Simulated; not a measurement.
# What PBE and CCSD(T) cost for C2H4NSi

C2H4NSi has 8 atoms, and is taken here with a charge of −1 and with spin multiplicity 1. A run at the CCSD(T)/def2-TZVPPD level (227 basis functions) finished in 1.7 min, on 2 threads of an Arm Neoverse V2. Every run below took under five minutes.

Neighbour distances include: Si–C 1.81 Å, C–N 1.26 to 1.79 Å, C–C 1.41 Å, Si–H 1.50 to 1.53 Å. Single points, run with an electronic-structure code. Settings: def2-TZVPPD (227 functions). Each run used 2 threads of an Arm Neoverse V2.

| Method | Energy (hartree) | Correlation energy (hartree) | HOMO–LUMO gap (eV) | Wall time | Notes |
| --- | --- | --- | --- | --- | --- |
| PBE-D4 | −422.49918 | – | – | 2.7 s |  |
| r²SCAN-D4 | −422.70056 | – | – | 6.0 s |  |
| B3LYP-D4 | −422.84054 | – | – | 3.6 s |  |
| PBE0-D4 | −422.52138 | – | 3.66 | 3.2 s |  |
| ωB97M-V | −422.72378 | – | – | 13 s |  |
| CCSD(T) | −422.07814 | −0.73478 | – | 1.7 min | 8 frozen orbitals |

At the same numerical settings on the same kind of machine, r²SCAN-D4 took about 2.3 times as long as PBE-D4, ωB97M-V about 4.7 times and CCSD(T) about 38 times. The highest filled level lies above zero in at least one run, where the extra charge is then held only by the finite basis.

The CCSD(T) run was launched with `dft run in.yaml --threads 2 --pin off --events-out ev --progress --plain --max-ram 4352MiB`.

Each time is the wall time of a single run on a host shared with other jobs, which makes it rough. The program was a development build of December 2026, and later builds may differ in speed. Unless noted, its times include a search for a lower state from other starts. Results belong to these settings; their convergence is not shown here.
